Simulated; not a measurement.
# C2H3BrLi at 2 levels of theory: results, times and hardware

C2H3BrLi has 7 atoms, and is taken here with a charge of −1 and with spin multiplicity 1. A run at the r²SCAN-D4/def2-SVPD level (117 basis functions) needed 1.8 s, on 2 threads of an Arm Neoverse V2.

Neighbour distances include: C–Br 2.08 Å, Li–Br 2.56 Å, C–C 1.32 Å, Li–C 2.06 Å. Single points, run with an electronic-structure code. Hardware for each run: 2 threads of an Arm Neoverse V2.

| Method | Basis | Energy (hartree) | Wall time | Notes |
| --- | --- | --- | --- | --- |
| r²SCAN-D4 | def2-SVPD (117 functions) | −2659.23555 | 1.8 s | no search from other starts |
| HF | STO-3G (36 functions) | −2628.43312 | 0.10 s |  |

No ratio is drawn from the two times, since the runs differ in settings.

The r²SCAN-D4/def2-SVPD run was launched with `dft run input.yaml --threads 2 --pin off --max-ram 4350MiB --events-out events.jsonl --progress --plain --runs-dir runs`.

Times are wall-clock times, each measured once on a shared host, where other jobs can slow it. The program was a development build of December 2026, and later builds may differ in speed. Unless noted, its times include a search for a lower state from other starts. The results hold for the settings shown, and need not be converged.
